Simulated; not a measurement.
# Timings for C2H5NO: BLYP, CCSD(T) and more

C2H5NO (SMILES N=CCO) has 9 atoms, and is taken here as neutral and with spin multiplicity 1. A run at the CCSD(T)/def2-TZVPP level (194 basis functions) finished in 70 s, on 2 threads of an Arm Neoverse V1. Every run below took under five minutes.

Neighbour distances include: C–O 1.39 Å, C–N 1.26 Å, C–C 1.49 Å, O–H 0.97 Å. Single points, run with an electronic-structure code. Each run used 2 threads of an Arm Neoverse V1.

| Method | Basis | Energy (hartree) | Correlation energy (hartree) | HOMO–LUMO gap (eV) | Dipole (D) | Wall time | Notes |
| --- | --- | --- | --- | --- | --- | --- | --- |
| BLYP-D4 | def2-TZVPP (194 functions) | −209.20417 | – | 4.64 | – | 1.9 s |  |
| revPBE-D4 | def2-TZVPP (194 functions) | −209.21351 | – | 4.65 | – | 2.0 s |  |
| B97M-V | def2-TZVPP (194 functions) | −209.22474 | – | 5.46 | – | 9.5 s |  |
| r²SCAN-D4 | def2-TZVPP (194 functions) | −209.14140 | – | 5.19 | 3.04 | 4.6 s | also forces |
| HSE06-D4 | def2-TZVPP (194 functions) | −209.01067 | – | 6.60 | – | 2.7 s |  |
| PBE0-D4 | def2-TZVPP (194 functions) | −209.02176 | – | 7.40 | – | 2.5 s |  |
| r²SCAN0-D4 | def2-TZVPP (194 functions) | −209.11299 | – | 7.78 | – | 4.0 s |  |
| B2PLYP | def2-TZVPP (194 functions) | −209.09399 | – | – | – | 4.7 s | 4 frozen orbitals |
| MP2 | def2-QZVPP (378 functions) | −208.85967 | −0.83094 | – | – | 20 s | 4 frozen orbitals |
| RPA@PBE | def2-TZVPP (194 functions) | −209.20880 | −1.23328 | – | – | 4.7 s | 4 frozen orbitals |
| CCSD(T) | def2-TZVPP (194 functions) | −208.85192 | −0.83304 | – | – | 70 s | 4 frozen orbitals |

At the same numerical settings on the same kind of machine, B2PLYP/def2-TZVPP took about 2.4 times as long as BLYP-D4/def2-TZVPP, RPA@PBE/def2-TZVPP about 2.4 times and CCSD(T)/def2-TZVPP about 36 times. No ratio to BLYP-D4/def2-TZVPP is drawn for r²SCAN-D4/def2-TZVPP or MP2/def2-QZVPP, since the runs differ in settings.

The CCSD(T)/def2-TZVPP run was launched with `dft run in.yaml --threads 2 --pin off --events-out ev --progress --plain --max-ram 4352MiB`.

Each time is the wall time of a single run on a host shared with other jobs, which makes it rough. The times of the program are those of a development build of December 2026. Unless noted, its times include a search for a lower state from other starts. The results hold for the settings shown, and need not be converged.
